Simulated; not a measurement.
# The cost of calculations on K7H8

K7H8 has 15 atoms, and is taken here as neutral and with spin multiplicity 2. A run at the RPA@PBE/def2-TZVP level (279 basis functions) needed 35 s, on 4 threads of an Arm Neoverse V1, building on an earlier run. Every run below took under a minute.

Neighbour distances: K–K 3.72 to 5.04 Å, K–H 2.44 to 2.87 Å, H–H 0.77 Å. No bond of normal length joins K7H6 and H2, which come within 2.39 Å. Single points, computed with an electronic-structure code. Settings: def2-TZVP (279 functions); unrestricted; no search from other starts; started from an earlier run. Each run used 4 threads of an Arm Neoverse V1.

| Method | Energy (hartree) | Correlation energy (hartree) | Dipole (D) | Wall time | Notes |
| --- | --- | --- | --- | --- | --- |
| PBE-D4 | −4202.66758 | – | 4.56 | 19 s | also forces |
| r²SCAN-D4 | −4203.94746 | – | – | 41 s |  |
| B3LYP-D4 | −4204.36865 | – | – | 29 s |  |
| PBE0-D4 | −4203.01240 | – | – | 33 s |  |
| MP2 | −4199.92442 | −1.26434 | – | 23 s | 35 frozen orbitals |
| RPA@PBE | −4200.70484 | −2.09405 | – | 35 s | 35 frozen orbitals |

No ratio to PBE-D4 is drawn for the higher levels, since the runs differ in settings.

The RPA@PBE run was launched with `dft run in.yaml --threads 4 --pin off --events-out ev --progress --plain --max-ram 4787MiB`.

Times are wall-clock times, each measured once on a shared host, where other jobs can slow it. The program was a development build of December 2026, and later builds may differ in speed. Results belong to these settings; their convergence is not shown here.
